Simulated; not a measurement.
# GaSi11N16: results and run times by method

The system is a supercell of composition GaSi11N16 with a charge of −1 per cell. A run at the HSE06 level (28 atoms, 1×1×1 shifted k mesh) finished in 13 s, on 8 threads of an Arm Neoverse V2, building on an earlier run. Every run below took under a minute.

Cell: 28 atoms, edges of 7.663, 7.663 and 5.852 Å, angles of 90°, 90° and 120°, 10.63 Å³ per atom. Single points with forces, run with an electronic-structure code. Settings: a 1×1×1 shifted k mesh; no spin polarisation. Hardware for each run: 8 threads of an Arm Neoverse V2.

| Method | Basis | Gap (eV) | Largest force (eV/Å) | Wall time | Notes |
| --- | --- | --- | --- | --- | --- |
| PBE | PAW (an earlier set), 550 eV | 5.26 | 0.029 | 2.5 s |  |
| r²SCAN | PAW (an earlier set), 500 eV | 5.90 | 0.118 | 2.7 s |  |
| HSE06 | PAW (an earlier set), 420 eV | 6.79 | 0.109 | 13 s | started from an earlier run; also populations and analysis of states |

No ratio to PBE is drawn for r²SCAN or HSE06, since the runs differ in settings.

The HSE06 run was launched with `dft run input.yaml --threads 8 --pin off --max-ram 19783MiB --backend cpu --events-out ev --progress --plain --runs-dir out`.

Each time is the wall time of a single run on a host shared with other jobs, which makes it rough. The times of the program are those of a development build of December 2026. Gaps lie between the cell's highest filled and lowest empty level on the k mesh. The 1×1×1 mesh is coarse, and a denser one would cost more. Results belong to these settings; their convergence is not shown here.
